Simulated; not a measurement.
# Si15C15N: results and run times by method

The system is a supercell of composition Si15C15N. A run at the HSE06 level (31 atoms, 1×1×1 shifted k mesh) took 87 s, on 8 threads of an Arm Neoverse V1, building on an earlier run. Every run below took under five minutes.

Cell: 31 atoms, edges of 6.188, 6.188 and 10.129 Å, angles of 90°, 90° and 120°, 10.83 Å³ per atom. Single points with forces, computed with an electronic-structure code. Settings: a 1×1×1 shifted k mesh; spin-polarised; total moment held. Hardware for each run: 8 threads of an Arm Neoverse V1.

| Method | Basis | Gap (eV) | Largest force (eV/Å) | Net moment (μB) | Wall time | Notes |
| --- | --- | --- | --- | --- | --- | --- |
| PBE | PAW (an earlier set), 550 eV | 0.99 | 0.018 | 1.00 | 5.8 s |  |
| r²SCAN | PAW (an earlier set), 500 eV | 1.62 | 0.329 | 1.00 | 13 s |  |
| HSE06 | PAW (an earlier set), 420 eV | 2.30 | 0.303 | 1.00 | 87 s | started from an earlier run; also populations, field gradients and analysis of states |

No ratio to PBE is drawn for r²SCAN or HSE06, since the runs differ in settings. At one k point in this cell, the results of HSE06 may be off.

The HSE06 run was launched with `dft run input.yaml --threads 8 --pin off --max-ram 18841MiB --backend cpu --events-out ev --progress --plain --runs-dir out`.

Each time is the wall time of a single run on a host shared with other jobs, which makes it rough. The program was a development build of December 2026, and later builds may differ in speed. With spin, its times can include a search for a lower state. Gaps lie between the cell's highest filled and lowest empty level on the k mesh. The 1×1×1 mesh is coarse, and a denser one would cost more. The results hold for the settings shown, and need not be converged.
